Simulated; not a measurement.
Ti8O16F: results and run times by method

The system is a supercell of composition Ti8O16F with a charge of +1 per cell. A run at the HSE06 level (25 atoms, 1×1×1 shifted k mesh) finished in 8.5 s, on 8 threads of an AMD EPYC 9R45 (Zen 5), building on an earlier run.

Cell: 25 atoms, edges of 7.597, 7.597 and 5.545 Å, angles of 110°, 110° and 90°, 11.20 Å³ per atom. Single points with forces, run with an electronic-structure code. Settings: a 1×1×1 shifted k mesh; no spin polarisation. Each one ran with 8 threads of an AMD EPYC 9R45 (Zen 5).

Method  Basis                         Gap (eV)  Largest force (eV/Å)  Wall time  Notes
PBE     PAW (an earlier set), 550 eV  1.95      0.014                 1.7 s
r²SCAN  PAW (an earlier set), 500 eV  2.39      0.566                 2.4 s
HSE06   PAW (an earlier set), 420 eV  3.86      1.551                 8.5 s      started from an earlier run; also populations and analysis of states

No ratio to PBE is drawn for r²SCAN or HSE06, since the runs differ in settings.

The HSE06 run was launched with:
    dft run input.yaml --threads 8 --pin off --max-ram 19783MiB --backend cpu --events-out ev --progress --plain --runs-dir out

Each time is the wall time of a single run on a shared host, where other jobs can slow it. The program was a development build of December 2026, and later builds may differ in speed. Gaps lie between the cell's highest filled and lowest empty level on the k mesh. The 1×1×1 mesh is coarse, and a denser one would cost more. The results hold for the settings shown, and need not be converged.
